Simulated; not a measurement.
# The cost of calculations on C9H14O3Ti

C9H14O3Ti has 27 atoms, and is taken here as neutral and with spin multiplicity 1. A run at the MP2/def2-SVP level (269 basis functions) finished in 15 s, on 4 threads of an Arm Neoverse V1, building on an earlier run. Every run below took under a minute.

Neighbour distances include: Ti–O 1.78 to 1.79 Å, Ti–C 2.09 Å, C–O 1.39 Å, C–C 1.40 to 1.41 Å. Single points, run with an electronic-structure code. Settings: no search from other starts. Each one ran with 4 threads of an Arm Neoverse V1.

| Method | Basis | Energy (hartree) | Correlation energy (hartree) | HOMO–LUMO gap (eV) | Dipole (D) | Wall time | Notes |
| --- | --- | --- | --- | --- | --- | --- | --- |
| BLYP-D4 | def2-TZVP (501 functions) | −1426.78660 | – | 3.65 | – | 17 s | started from an earlier run |
| PBE-D4 | def2-TZVP (501 functions) | −1425.99556 | – | 3.72 | 2.13 | 18 s | started from an earlier run; also forces |
| r²SCAN-D4 | def2-TZVP (501 functions) | −1426.54904 | – | 4.00 | – | 28 s | started from an earlier run |
| HF | def2-TZVP (501 functions) | −1422.28683 | – | – | 1.78 | 40 s | also forces |
| B3LYP-D4 | def2-TZVP (501 functions) | −1426.95705 | – | 5.16 | – | 37 s | started from an earlier run |
| PBE0-D4 | def2-TZVP (501 functions) | −1426.02474 | – | 5.61 | – | 37 s | started from an earlier run |
| MP2 | def2-SVP (269 functions) | −1423.61060 | −2.08464 | – | – | 15 s | 17 frozen orbitals; started from an earlier run |

No ratio to PBE-D4/def2-TZVP is drawn for the higher levels, since the runs differ in settings.

The MP2/def2-SVP run was launched with `dft run in.yaml --threads 4 --pin off --events-out ev --progress --plain --max-ram 6963MiB`.

Times are wall-clock times, each measured once on a host shared with other jobs, which makes it rough. The program was a development build of December 2026, and later builds may differ in speed. Results belong to these settings; their convergence is not shown here.
